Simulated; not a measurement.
CH4Ga2 at 11 levels of theory: results, times and hardware

CH4Ga2 (SMILES [CH2]1[GaH][GaH]1) has 7 atoms, and is taken here as neutral and with spin multiplicity 1. A run at the CCSD(T)/def2-TZVPP level (183 basis functions) finished in 67 s, on 2 threads of an Arm Neoverse V2. Every run below took under five minutes.

Neighbour distances: Ga–Ga 2.38 Å, Ga–C 1.94 to 2.08 Å, Ga–H 1.56 to 1.57 Å, C–H 1.09 to 1.11 Å. Single points, computed with an electronic-structure code. Each one ran with 2 threads of an Arm Neoverse V2.

Method     Basis                       Energy (hartree)  Correlation energy (hartree)  HOMO–LUMO gap (eV)  Dipole (D)  Wall time  Notes
LDA        def2-TZVPP (183 functions)  −3883.71860       –                             1.85                –           1.2 s
BLYP-D4    def2-TZVPP (183 functions)  −3890.28679       –                             1.92                –           2.1 s
B97M-V     def2-TZVPP (183 functions)  −3889.42548       –                             2.21                –           9.5 s
r²SCAN-D4  def2-TZVPP (183 functions)  −3890.11355       –                             2.28                0.22        5.5 s      also forces
BHLYP-D4   def2-TZVPP (183 functions)  −3890.08096       –                             5.14                –           3.4 s
HSE06-D4   def2-TZVPP (183 functions)  −3889.60146       –                             2.83                –           3.4 s
PBE0-D4    def2-TZVPP (183 functions)  −3889.60527       –                             3.58                –           3.1 s
PBE-QIDH   def2-TZVPP (183 functions)  −3888.91621       –                             –                   –           6.0 s      19 frozen orbitals
MP2        def2-QZVPP (355 functions)  −3887.83772       −1.13611                      –                   –           19 s       19 frozen orbitals
RPA@PBE    def2-TZVPP (183 functions)  −3887.55822       −1.00883                      –                   –           5.0 s      19 frozen orbitals
CCSD(T)    def2-TZVPP (183 functions)  −3887.29063       −0.67111                      –                   –           67 s       19 frozen orbitals

On like hardware and at like settings, PBE-QIDH/def2-TZVPP took about 4.8 times as long as LDA/def2-TZVPP, RPA@PBE/def2-TZVPP about 4.0 times and CCSD(T)/def2-TZVPP about 54 times. No ratio to LDA/def2-TZVPP is drawn for r²SCAN-D4/def2-TZVPP or MP2/def2-QZVPP, since the runs differ in settings.

The CCSD(T)/def2-TZVPP run was launched with:
    dft run in.yaml --threads 2 --pin off --events-out ev --progress --plain --max-ram 4352MiB

Each time is the wall time of a single run on a shared host, where other jobs can slow it. The program was a development build of December 2026, and later builds may differ in speed. Unless noted, its times include a search for a lower state from other starts. Results belong to these settings; their convergence is not shown here.
